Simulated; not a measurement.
# How long does HSE06 take for NiSi47C48?

The system is a supercell of composition NiSi47C48 with a charge of +1 per cell. A run at the HSE06 level (96 atoms, 1×1×1 shifted k mesh) needed 2.1 min, on one NVIDIA H100 GPU and 2 threads of an AMD EPYC 7R13 (Zen 3). Every run below took under five minutes.

Cell: 96 atoms, edges of 9.234, 10.663 and 10.076 Å, angles of 90°, 10.33 Å³ per atom. Single point with forces, populations and analysis of states, run with an electronic-structure code. Settings: plane waves to 420 eV with PAW; a 1×1×1 shifted k mesh; spin-polarised; symmetry off. HSE06 took 2.1 min on one NVIDIA H100 GPU and 2 threads of an AMD EPYC 7R13 (Zen 3). Result: largest force 0.231 eV/Å.

At one k point in this cell, the results of HSE06 may be off.

Starting cell: 96 atoms, edges of 9.234, 10.663 and 10.076 Å, angles of 90°, 10.33 Å³ per atom. Its atoms' positions may differ from those above. Relaxation of the atoms, computed with an electronic-structure code. Further output: populations. Settings: plane waves to 420 eV with PAW; a 1×1×1 shifted k mesh; spin-polarised; symmetry off. PBEsol took 46 s on one NVIDIA H100 GPU and 2 threads of an AMD EPYC 7R13 (Zen 3). Result: gap 0.21 eV, net moment 1.00 μB.

The HSE06 run was launched with `dft run in.yaml --threads 2 --pin off --max-ram 20900MiB --runs-dir r --events-out ev --progress --plain --backend cuda --devices 0, --max-vram 18GiB`.

Times are wall-clock times, each measured once on a host shared with other jobs, which makes it rough. Other jobs may have used the GPU too. The program was a development build of December 2026, and later builds may differ in speed. With spin, its times can include a search for a lower state. Gaps lie between the cell's highest filled and lowest empty level on the k mesh. Results belong to these settings; their convergence is not shown here.
